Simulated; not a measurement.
# Timings for C2H10NNbO4: PBE, CCSD(T) and more

C2H10NNbO4 has 18 atoms, and is taken here with a charge of +1 and with spin multiplicity 2. A run at the CCSD(T)/def2-TZVPP level (413 basis functions) needed 5.8 min, on one NVIDIA H100 GPU and 4 threads of an AMD EPYC 7R13 (Zen 3). Every run below took under ten minutes.

Neighbour distances include: Nb–O 1.90 to 1.96 Å, Nb–N 1.95 Å, Nb–C 2.98 Å, C–N 1.44 Å. Single points, run with an electronic-structure code. Settings: unrestricted; core potential. Each one ran with one NVIDIA H100 GPU and 4 threads of an AMD EPYC 7R13 (Zen 3).

| Method | Basis | Energy (hartree) | Correlation energy (hartree) | Wall time | Notes |
| --- | --- | --- | --- | --- | --- |
| PBE-D4 | def2-TZVPP (413 functions) | −494.52921 | – | 13 s |  |
| r²SCAN-D4 | def2-TZVPP (413 functions) | −494.79781 | – | 9.0 s |  |
| B3LYP-D4 | def2-TZVPP (413 functions) | −495.01734 | – | 3.4 s |  |
| PBE0-D4 | def2-TZVPP (413 functions) | −494.47948 | – | 3.9 s |  |
| ωB97M-V | def2-TZVPP (413 functions) | −494.70819 | – | 5.0 s |  |
| B2PLYP | def2-TZVPP (413 functions) | −494.57189 | – | 7.5 s | 7 frozen orbitals |
| MP2 | def2-QZVPP (780 functions) | −494.08670 | −2.13116 | 12 s | 7 frozen orbitals |
| CCSD(T) | def2-TZVPP (413 functions) | −494.01000 | −2.07990 | 5.8 min | 7 frozen orbitals |

No ratio to PBE-D4/def2-TZVPP is drawn for the higher levels, because of different settings or searches for a lower state.

The CCSD(T)/def2-TZVPP run was launched with `dft run in.yaml --threads 4 --pin off --events-out ev --progress --plain --max-ram 63488MiB --backend cuda --devices 0, --max-vram 37GiB`.

Times are wall-clock times, each measured once on a host shared with other jobs, which makes it rough. Other jobs may have used the GPU too. The program was a development build of December 2026, and later builds may differ in speed. Unless noted, its times include a search for a lower state from other starts. The results hold for the settings shown, and need not be converged.
